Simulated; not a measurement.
C6H20N2O2Si2W: results and run times by method

C6H20N2O2Si2W has 33 atoms, and is taken here as neutral and with spin multiplicity 1. A run at the CCSD(T)/def2-SVP level (308 basis functions) needed 26 s, on one NVIDIA H100 GPU and 2 threads of an AMD EPYC 7R13 (Zen 3), building on an earlier run. Every run below took under a minute.

Neighbour distances include: W–Si 3.38 Å, W–O 1.90 Å, W–N 1.77 to 1.78 Å, Si–O 1.71 Å. Single points, computed with an electronic-structure code. Settings: no search from other starts; core potential; started from an earlier run. Each one ran with one NVIDIA H100 GPU and 2 threads of an AMD EPYC 7R13 (Zen 3).

Method     Basis                      Energy (hartree)  Correlation energy (hartree)  HOMO–LUMO gap (eV)  Dipole (D)  Wall time  Notes
BLYP-D4    def2-TZVP (544 functions)  −1147.12597       –                             4.39                –           4.9 s      density fitting
PBE-D4     def2-TZVP (544 functions)  −1146.41831       –                             4.43                1.38        4.7 s      density fitting; also forces
r²SCAN-D4  def2-TZVP (544 functions)  −1146.99169       –                             4.81                –           5.5 s      density fitting
BHLYP-D4   def2-TZVP (544 functions)  −1146.85536       –                             8.70                –           4.5 s      density fitting
PBE0-D4    def2-TZVP (544 functions)  −1146.44695       –                             6.54                1.43        7.0 s      density fitting; also forces
B2PLYP     def2-TZVP (544 functions)  −1146.46585       –                             –                   –           5.5 s      20 frozen orbitals; density fitting
MP2        def2-TZVP (544 functions)  −1144.83989       −2.60870                      –                   –           8.0 s      20 frozen orbitals
RPA@PBE    def2-TZVP (544 functions)  −1146.14128       −4.08120                      –                   –           10 s       20 frozen orbitals
CCSD(T)    def2-SVP (308 functions)   −1143.74416       −2.32404                      –                   –           26 s       20 frozen orbitals

No ratio to PBE-D4/def2-TZVP is drawn for the higher levels, because of different settings or a start from an earlier run.

The CCSD(T)/def2-SVP run was launched with:
    dft run in.yaml --threads 2 --pin off --events-out ev --progress --plain --max-ram 32768MiB --backend cuda --devices 0, --max-vram 18GiB

Times are wall-clock times, each measured once on a host shared with other jobs, which makes it rough. Other jobs may have used the GPU too. The program was a development build of December 2026, and later builds may differ in speed. Results belong to these settings; their convergence is not shown here.
